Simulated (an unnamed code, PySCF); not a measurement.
# C2H7NSeSi2: results and run times by method

C2H7NSeSi2 (SMILES N#CC[SiH2][Se][SiH3]) has 13 atoms, and is taken here as neutral and with spin multiplicity 1. A run at the CCSD(T)/def2-SVP level (145 basis functions) took 27 s in the unnamed code, on 4 threads of an Arm Neoverse V1.

Neighbour distances include: Si–Se 2.27 to 2.31 Å, Si–C 1.91 Å, C–N 1.16 Å, C–C 1.45 Å. Single points, run with the unnamed code. Hardware for each run: 4 threads of an Arm Neoverse V1.
- MP2 (def2-TZVPP, 323 functions; 22 frozen orbitals): 10 s; energy −3113.12384 hartree, correlation energy −1.03036 hartree
- CCSD(T) (def2-SVP, 145 functions; 22 frozen orbitals): 27 s; energy −3112.37438 hartree, correlation energy −0.93835 hartree

No cost ratio is given, since the runs differ in settings.

Neighbour distances include: Si–Se 2.27 to 2.31 Å, Si–C 1.91 Å, C–N 1.16 Å, C–C 1.45 Å. TDDFT calculation with polarisability, computed with PySCF 2.14.0 (with in-house routines). Settings: def2-SVPD (205 functions); density fitting; continuum solvent, dimethylsulfoxide; CAM-B3LYP (6 singlets). Result: lowest singlet excitation 5.59 eV, HOMO–LUMO gap 8.85 eV.

Another geometry was used too. Neighbour distances include: Si–Se 2.29 Å, Si–C 1.92 Å, C–N 1.14 Å, C–C 1.43 Å. Single point, run with the unnamed code. Settings: def2-SVP (145 functions); no search from other starts. r²SCAN-D4 took 2.2 s on 4 threads of an Arm Neoverse V1. Result: energy −3115.03104 hartree.

The CCSD(T)/def2-SVP run was launched with `dft run input.yaml --threads 4 --pin off --max-ram 7830MiB --events-out events.jsonl --progress --plain --runs-dir runs`.

Times are wall-clock times, each measured once on a shared host, where other jobs can slow it. The times of the unnamed code are those of a development build of December 2026. Unless noted, its times include a search for a lower state from other starts. The results hold for the settings shown, and need not be converged.
